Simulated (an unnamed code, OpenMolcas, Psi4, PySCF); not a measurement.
The cost of calculations on KCl

KCl (SMILES [Cl][K]) has 2 atoms, and is taken here as neutral and with spin multiplicity 3, which need not be its ground state. A run at the CCSD(T)/def2-TZVPPD level (87 basis functions) took 38 s in the unnamed code, on 1 thread of an Intel Xeon Platinum 8259CL (Cascade Lake).

Neighbour distances: K–Cl 2.68 Å. Single points, computed with the unnamed code. Settings: unrestricted.

Method    Basis                       Energy (hartree)  Correlation energy (hartree)  Wall time  Hardware                                             Notes
BLYP      def2-TZVPPD (87 functions)  −1060.03992       –                             34 s       1 thread, Intel Xeon Platinum 8259CL (Cascade Lake)
PBE       def2-TZVPPD (87 functions)  −1059.63464       –                             73 s       1 thread, Intel Xeon Platinum 8259CL (Cascade Lake)
r²SCAN    STO-3G (22 functions)       −1048.83870       –                             33 s       1 thread, Arm Neoverse V1
HF        def2-TZVPPD (87 functions)  −1058.60780       –                             11 s       1 thread, Intel Xeon Platinum 8259CL (Cascade Lake)
B3LYP     def2-TZVPPD (87 functions)  −1060.07504       –                             36 s       1 thread, Intel Xeon Platinum 8259CL (Cascade Lake)
HSE06     def2-TZVPPD (87 functions)  −1059.70501       –                             34 s       1 thread, Intel Xeon Platinum 8259CL (Cascade Lake)
PBE0      def2-TZVPPD (87 functions)  −1059.72085       –                             36 s       1 thread, Intel Xeon Platinum 8259CL (Cascade Lake)
B2PLYP    def2-TZVPPD (87 functions)  −1059.76596       –                             38 s       1 thread, Intel Xeon Platinum 8259CL (Cascade Lake)  10 frozen orbitals
MP2       def2-TZVPPD (87 functions)  −1058.93199       −0.32419                      18 s       1 thread, Intel Xeon Platinum 8259CL (Cascade Lake)  10 frozen orbitals
RPA@PBE   def2-TZVPPD (87 functions)  −1059.14816       −0.55626                      1.7 min    1 thread, Intel Xeon Platinum 8259CL (Cascade Lake)  10 frozen orbitals
CCSD(T)   def2-TZVPPD (87 functions)  −1058.97514       −0.36734                      38 s       1 thread, Intel Xeon Platinum 8259CL (Cascade Lake)  10 frozen orbitals
CCSDT     STO-3G (22 functions)       −1047.61282       −0.01579                      1.9 s      1 thread, Arm Neoverse V1                            10 frozen orbitals
CCSDT(Q)  STO-3G (22 functions)       −1047.61279       −0.01576                      3.9 s      1 thread, Arm Neoverse V1                            10 frozen orbitals
full CI   STO-3G (22 functions)       −1047.61278       –                             1.3 s      1 thread, Arm Neoverse V1                            10 frozen orbitals

No ratio to PBE/def2-TZVPPD is drawn for the higher levels, because of different hardware or settings or searches for a lower state. MP2/def2-TZVPPD gives 88 % of the correlation energy of CCSD(T)/def2-TZVPPD.

The geometry is the same as above. Single points, computed with Psi4 1.11. Settings: def2-TZVPPD (87 functions); unrestricted.

Method      Energy (hartree)  Correlation energy (hartree)  Dipole (D)  Hardware                                                Notes
revPBE      −1059.85604       –                             2.10        1 thread, Intel Xeon Platinum 8488C (Sapphire Rapids)
r²SCAN      −1059.97214       –                             2.35        1 thread, Intel Xeon Platinum 8488C (Sapphire Rapids)
HF          −1058.60294       –                             3.69        1 thread, Intel Xeon at 2.5 GHz (Skylake/Cascade Lake)  also forces
B3LYP       −1060.07504       –                             1.94        1 thread, Intel Xeon Platinum 8488C (Sapphire Rapids)
DSD-PBEP86  −1059.36766       –                             –           1 thread, Intel Xeon at 2.5 GHz (Skylake/Cascade Lake)  10 frozen orbitals; density fitting for correlation
MP2         −1058.92736       −0.32442                      –           1 thread, Intel Xeon at 2.5 GHz (Skylake/Cascade Lake)  10 frozen orbitals
MP3         −1058.96058       −0.35764                      –           1 thread, Intel Xeon at 2.5 GHz (Skylake/Cascade Lake)  10 frozen orbitals
CCSD(T)     −1058.97076       −0.36782                      –           1 thread, Intel Xeon at 2.5 GHz (Skylake/Cascade Lake)  10 frozen orbitals

MP2 gives 88 % of the correlation energy of CCSD(T).

The geometry is the same as above. Single points, computed with PySCF 2.14.0. Settings: def2-TZVPPD (87 functions); unrestricted. Each one ran with 1 thread of an Arm Neoverse N1.

Method   Energy (hartree)  Correlation energy (hartree)  Dipole (D)  Notes
PBE      −1059.63464       –                             1.85
r²SCAN   −1059.97217       –                             2.35
B3LYP    −1060.07504       –                             1.94
B2PLYP   −1059.76596       –                             –           10 frozen orbitals
CCSD(T)  −1058.97076       −0.36782                      –           10 frozen orbitals

The geometry is the same as above. Single points, run with OpenMolcas 26.06. Settings: def2-TZVPPD (87 functions). Hardware for each run: 1 thread of an Arm Neoverse N1.

Method   Energy (hartree)  Dipole (D)  Notes
PBE      −1059.63464       1.85        unrestricted
r²SCAN   −1059.97222       2.35        unrestricted
HF       −1058.60780       3.36        unrestricted
PBE0     −1059.72085       2.25        unrestricted
CCSD(T)  −1058.97508       –           10 frozen orbitals; restricted open-shell

The CCSD(T)/def2-TZVPPD (unnamed code) run was launched with:
    dft run run.yaml --threads 1 --pin off --max-ram 3480MiB --events-out events.jsonl --progress --plain --runs-dir runs

Each time is the wall time of a single run on a shared host, where other jobs can slow it. The times of the unnamed code are those of a development build of December 2026. Unless noted, its times include a search for a lower state from other starts. The results hold for the settings shown, and need not be converged.
